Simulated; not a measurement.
# How long does r²SCAN take for CH3B2Cl?

CH3B2Cl (SMILES ClB1BC1) has 7 atoms, and is taken here as neutral and with spin multiplicity 1. A run at the r²SCAN-D4/def2-SVP level (75 basis functions) took 3.6 s, on 1 thread of an Intel Xeon at 2.5 GHz (Skylake/Cascade Lake). Every run below took under ten seconds.

Neighbour distances include: B–Cl 1.70 Å, B–C 1.55 to 1.61 Å, B–B 1.53 Å, C–H 1.08 to 1.09 Å. Single points, run with an electronic-structure code. Each one ran with 1 thread of an Intel Xeon at 2.5 GHz (Skylake/Cascade Lake).

| Method | Basis | Energy (hartree) | Wall time | Notes |
| --- | --- | --- | --- | --- |
| r²SCAN-D4 | def2-SVP (75 functions) | −549.46108 | 3.6 s | no search from other starts |
| HF | STO-3G (27 functions) | −542.39173 | 0.63 s |  |

No cost ratio is given, since the runs differ in settings.

The r²SCAN-D4/def2-SVP run was launched with `dft run input.yaml --threads 1 --pin off --max-ram 2610MiB --events-out events.jsonl --progress --plain --runs-dir runs`.

Times are wall-clock times, each measured once on a shared host, where other jobs can slow it. The program was a development build of December 2026, and later builds may differ in speed. Unless noted, its times include a search for a lower state from other starts. Results belong to these settings; their convergence is not shown here.
